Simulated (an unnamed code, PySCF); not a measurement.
# C5H11PS at 3 levels of theory: results, times and hardware

C5H11PS (SMILES CC[PH](=S)C1CC1) has 18 atoms, and is taken here as neutral and with spin multiplicity 1.

Neighbour distances include: P–S 1.93 Å, C–P 1.82 to 1.85 Å, C–C 1.49 to 1.52 Å, P–H 1.40 Å. Single points, run with the unnamed code. Hardware for each run: 4 threads of an Arm Neoverse V1.

| Method | Basis | Energy (hartree) | Wall time | Notes |
| --- | --- | --- | --- | --- |
| r²SCAN-D4 | def2-SVP (161 functions) | −936.15003 | 2.6 s | no search from other starts |
| HF | STO-3G (54 functions) | −923.44193 | 0.24 s |  |

No ratio is drawn from the two times, since the runs differ in settings.

Another geometry was used too. Neighbour distances include: P–S 1.93 Å, C–P 1.82 to 1.85 Å, C–C 1.49 to 1.52 Å, P–H 1.41 Å. NMR calculation with field gradients, run with PySCF 2.14.0 (with in-house routines). Settings: pcSseg-1 (188 functions); density fitting; PBE0. Result: mean C shielding 177.0 ppm, mean H shielding 30.05 ppm, HOMO–LUMO gap 7.34 eV.

The r²SCAN-D4/def2-SVP run was launched with `dft run input.yaml --threads 4 --pin off --max-ram 7830MiB --events-out events.jsonl --progress --plain --runs-dir runs`.

Each time is the wall time of a single run on a host shared with other jobs, which makes it rough. The times of the unnamed code are those of a development build of December 2026. Unless noted, its times include a search for a lower state from other starts. The results hold for the settings shown, and need not be converged.
